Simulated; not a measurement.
# CH5AlBClO at 11 levels of theory: results, times and hardware

CH5AlBClO (SMILES B[CH2][Al]([OH])[Cl]) has 10 atoms, and is taken here as neutral and with spin multiplicity 1. A run at the CCSD(T)/def2-TZVPP level (247 basis functions) finished in 78 s, on 4 threads of an AMD EPYC 7B13 (Zen 3).

Neighbour distances include: Al–Cl 2.09 Å, Al–O 1.68 Å, Al–C 1.96 Å, B–C 1.52 Å. Single points, run with an electronic-structure code. Hardware for each run: 4 threads of an AMD EPYC 7B13 (Zen 3).

| Method | Basis | Energy (hartree) | Correlation energy (hartree) | HOMO–LUMO gap (eV) | Dipole (D) | Wall time | Notes |
| --- | --- | --- | --- | --- | --- | --- | --- |
| LDA | def2-TZVPP (247 functions) | −840.27012 | – | 4.87 | – | 1.1 s |  |
| BLYP-D4 | def2-TZVPP (247 functions) | −843.99391 | – | 5.11 | – | 1.8 s |  |
| B97M-V | def2-TZVPP (247 functions) | −843.84318 | – | 5.72 | – | 6.5 s |  |
| r²SCAN-D4 | def2-TZVPP (247 functions) | −843.89653 | – | 5.69 | 1.45 | 3.3 s | also forces |
| HSE06-D4 | def2-TZVPP (247 functions) | −843.57879 | – | 6.48 | – | 2.7 s |  |
| PBE0-D4 | def2-TZVPP (247 functions) | −843.60082 | – | 7.26 | – | 2.4 s |  |
| ωB97X-V | def2-TZVPP (247 functions) | −843.87907 | – | 11.68 | – | 5.5 s |  |
| B2PLYP | def2-TZVPP (247 functions) | −843.67305 | – | – | – | 3.9 s | 13 frozen orbitals |
| MP2 | def2-QZVPP (461 functions) | −842.83331 | −0.84342 | – | – | 15 s | 13 frozen orbitals |
| RPA@PBE | def2-TZVPP (247 functions) | −843.20341 | −1.29348 | – | – | 4.3 s | 13 frozen orbitals |
| CCSD(T) | def2-TZVPP (247 functions) | −842.82064 | −0.85743 | – | – | 78 s | 13 frozen orbitals |

At the same numerical settings on the same kind of machine, B2PLYP/def2-TZVPP took about 3.6 times as long as LDA/def2-TZVPP, RPA@PBE/def2-TZVPP about 3.9 times and CCSD(T)/def2-TZVPP about 70 times. No ratio to LDA/def2-TZVPP is drawn for r²SCAN-D4/def2-TZVPP or MP2/def2-QZVPP, since the runs differ in settings.

The CCSD(T)/def2-TZVPP run was launched with `dft run in.yaml --threads 4 --pin off --events-out ev --progress --plain --max-ram 10444MiB`.

Each time is the wall time of a single run on a host shared with other jobs, which makes it rough. The times of the program are those of a development build of December 2026. Unless noted, its times include a search for a lower state from other starts. The results hold for the settings shown, and need not be converged.
